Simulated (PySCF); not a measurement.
# The cost of calculations on NdNH3Cl3

NdNH3Cl3 has 8 atoms, and is taken here with a charge of −1 and with spin multiplicity 1. A run at the B3LYP level (114 basis functions) took 7.5 s in PySCF, on 2 threads of an Arm Neoverse V1, building on an earlier run. Every run below took under a minute.

Neighbour distances: Nd–Cl 2.78 Å, Nd–N 2.74 Å, N–H 1.02 Å. Single points with forces, run with PySCF 2.14.0. Settings: Nd lcecp-0-SVP with ECP50, Cl def2-SVP, N def2-SVP, H def2-SVP (114 functions); density fitting; 4 f electrons in the core, outside the multiplicity; started from an earlier run. Each run used 2 threads of an Arm Neoverse V1.

| Method | Energy (hartree) | HOMO–LUMO gap (eV) | Wall time |
| --- | --- | --- | --- |
| TPSS | −1464.89346 | 4.27 | 11 s |
| B3LYP | −1464.87614 | 5.31 | 7.5 s |

No ratio is drawn from the two times, because of a start from an earlier run.

The B3LYP run was launched with `OMP_NUM_THREADS=2 python run.py`.

Each time is the wall time of a single run on a host shared with other jobs, which makes it rough. The results hold for the settings shown, and need not be converged.
